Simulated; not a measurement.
# How long does PBE0 take for MgBr2?

MgBr2 has 3 atoms, and is taken here as neutral and with spin multiplicity 3, which need not be its ground state. A run at the PBE0-D4/def2-TZVPD level (149 basis functions) needed 6.0 s, on 4 threads of an Arm Neoverse V1. Every run below took under a minute.

Neighbour distances: Mg–Br 2.48 Å. Single points, computed with an electronic-structure code. Settings: def2-TZVPD (149 functions); unrestricted; no search from other starts. Each one ran with 4 threads of an Arm Neoverse V1.

| Method | Energy (hartree) | Wall time | Notes |
| --- | --- | --- | --- |
| PBE-D4 | −5347.51406 | 5.0 s | started from an earlier run |
| r²SCAN-D4 | −5348.35147 | 15 s | started from an earlier run |
| PBE0-D4 | −5347.70050 | 6.0 s |  |

No ratio to PBE-D4 is drawn for r²SCAN-D4 or PBE0-D4, because of different settings or a start from an earlier run.

The PBE0-D4 run was launched with `dft run in.yaml --threads 4 --pin off --events-out ev --progress --plain --max-ram 3916MiB`.

Times are wall-clock times, each measured once on a host shared with other jobs, which makes it rough. The times of the program are those of a development build of December 2026. The results hold for the settings shown, and need not be converged.
